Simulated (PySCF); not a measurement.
Timings for C7H7OPS: ωB97X-D and PBE0

C7H7OPS (SMILES CSc1ccc(C=O)pc1) has 17 atoms, and is taken here as neutral and with spin multiplicity 1. An NMR calculation at the PBE0/pcSseg-1 level (219 basis functions) took 39 s in PySCF, on 1 thread of an Arm Neoverse V1. Every run below took under a minute.

Neighbour distances include: C–S 1.76 to 1.80 Å, C–P 1.72 to 1.75 Å, C–O 1.21 Å, C–C 1.39 to 1.48 Å. NMR calculations, run with PySCF 2.14.0 (with in-house routines). Settings: pcSseg-1 (219 functions); density fitting. Each run used 1 thread of an Arm Neoverse V1.

Method   Mean C shielding (ppm)  Mean H shielding (ppm)  HOMO–LUMO gap (eV)  Wall time  Notes
PBE0     43.9                    25.14                   4.24                39 s       continuum solvent, water
ωB97X-D  44.5                    25.57                   7.70                52 s

No ratio is drawn from the two times, since the runs differ in settings.

Times are wall-clock times, each measured once on a host shared with other jobs, which makes it rough. Results belong to these settings; their convergence is not shown here.
